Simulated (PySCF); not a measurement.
# Timings for C5HF5: BLYP and PBE0

C5HF5 (SMILES FC(F)=C(F)C1=C(F)C1F) has 11 atoms, and is taken here as neutral and with spin multiplicity 1. A TDDFT calculation at the PBE0/def2-SVPD level (223 basis functions) needed 30 s in PySCF, on 1 thread of an Arm Neoverse V2. Every run below took under a minute.

Neighbour distances: C–F 1.31 to 1.37 Å, C–C 1.32 to 1.51 Å, C–H 1.08 Å. TDDFT calculations with polarisability, computed with PySCF 2.14.0 (with in-house routines). Settings: def2-SVPD (223 functions); density fitting. Each run used 1 thread of an Arm Neoverse V2.

| Method | Lowest singlet excitation (eV) | HOMO–LUMO gap (eV) | Wall time | Notes |
| --- | --- | --- | --- | --- |
| BLYP | 5.46 | 3.87 | 17 s | 6 singlets and 2 triplets; Tamm–Dancoff; continuum solvent, dimethylsulfoxide |
| PBE0 | 5.73 | 5.93 | 30 s | 6 singlets and 2 triplets |

No ratio is drawn from the two times, since the runs differ in settings.

Each time is the wall time of a single run on a host shared with other jobs, which makes it rough. The results hold for the settings shown, and need not be converged.
